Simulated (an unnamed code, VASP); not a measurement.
# Y2CI2 at 2 levels of theory: results, times and hardware

The system is a crystal of composition Y2CI2. A relaxation of cell and atoms at the r²SCAN+rVV10 level (10 atoms, 6×2×6 k mesh) took 6.3 min in the unnamed code, on 2 threads of an AMD EPYC 7R13 (Zen 3).

Starting cell: 10 atoms, space group Cmc2_1, edges of 3.609, 10.919 and 7.117 Å, angles of 90°, 104.7° and 90°, 27.13 Å³ per atom. Relaxation of cell and atoms, run with the unnamed code. Settings: plane waves to 500 eV with PAW; a 6×2×6 k mesh; no spin polarisation. r²SCAN+rVV10 took 6.3 min on 2 threads of an AMD EPYC 7R13 (Zen 3). Result: relaxed volume 27.97 Å³/atom, gap 1.04 eV.

Another cell: 20 atoms, space group Cmc2_1, edges of 7.215, 10.919 and 7.121 Å, angles of 90°, 104.7° and 90°, 27.14 Å³ per atom. Single point with forces and stress, computed with VASP 6.6.1. Settings: plane waves to 600 eV with PAW (C, I, Y_sv); a 4×2×4 k mesh; no spin polarisation; PBEsol with 1 MPI rank on an Intel Xeon (Emerald Rapids). Result: gap 0.66 eV, pressure 0.0 GPa.

The r²SCAN+rVV10 run was launched with `dft run input.yaml --threads 2 --pin off --max-ram 20275MiB --backend cpu --events-out ev --progress --plain --runs-dir out`.

Times are wall-clock times, each measured once on a host shared with other jobs, which makes it rough. The unnamed code was a development build of December 2026, and later builds may differ in speed. Gaps are read on the k mesh, which can miss the band edges. The results hold for the settings shown, and need not be converged.
